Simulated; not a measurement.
# What PBE and r²SCAN cost for Zr3Ag

The system is a crystal of composition Zr3Ag. A run at the r²SCAN level (4 atoms, 12×12×12 k mesh) finished in 15 s, on 1 thread of an AMD EPYC 9R45 (Zen 5). Every run below took under a minute.

Cell: 4 atoms, space group I4/mmm, edges of 5.510 Å, angles of 133.8°, 133.8° and 67.4°, 21.44 Å³ per atom. Single points with forces and stress, computed with an electronic-structure code. Settings: a 12×12×12 k mesh; no spin polarisation. Each run used 1 thread of an AMD EPYC 9R45 (Zen 5).

| Method | Basis | Gap (eV) | Pressure (GPa) | Wall time | Notes |
| --- | --- | --- | --- | --- | --- |
| PBE | PAW, 420 eV | none | 0.0 | 36 s | also bands on a path, DOS, Bader charges, populations and fields on a grid |
| r²SCAN | PAW, 500 eV | none | −0.7 | 15 s |  |

No cost ratio is given, since the runs differ in settings.

The r²SCAN run was launched with `dft run input.yaml --threads 1 --pin off --max-ram 2560MiB --backend cpu --events-out ev --progress --plain --runs-dir out`.

Times are wall-clock times, each measured once on a host shared with other jobs, which makes it rough. The program was a development build of December 2026, and later builds may differ in speed. The results hold for the settings shown, and need not be converged.
